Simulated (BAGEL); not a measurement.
How long does B3LYP take for CH5ClNSi?

CH5ClNSi has 9 atoms, and is taken here with a charge of +1 and with spin multiplicity 1. A run at the B3LYP/def2-SVP level (89 basis functions) took 15 s in BAGEL, on 1 thread of an Intel Xeon Platinum 8259CL (Cascade Lake). Every run below took under a minute.

Neighbour distances include: Si–Cl 2.04 Å, Si–N 1.73 Å, C–N 1.42 Å, Si–H 1.49 Å. Single points, computed with BAGEL 1.2.2. Settings: def2-SVP (89 functions); density fitting with qzvpp-jkfit. Each one ran with 1 thread of an Intel Xeon Platinum 8259CL (Cascade Lake).

Method  Energy (hartree)  HOMO–LUMO gap (eV)  Wall time
HF      −842.99137        8.89                3.3 s
B3LYP   −844.90438        1.39                15 s
PBE0    −844.47796        1.78                14 s

At the same numerical settings on the same kind of machine, PBE0 took about 4.4 times as long as HF.

The B3LYP run was launched with:
    BAGEL_NUM_THREADS=1 BAGEL input.json > input.out

Times are wall-clock times, each measured once on a shared host, where other jobs can slow it. The results hold for the settings shown, and need not be converged.
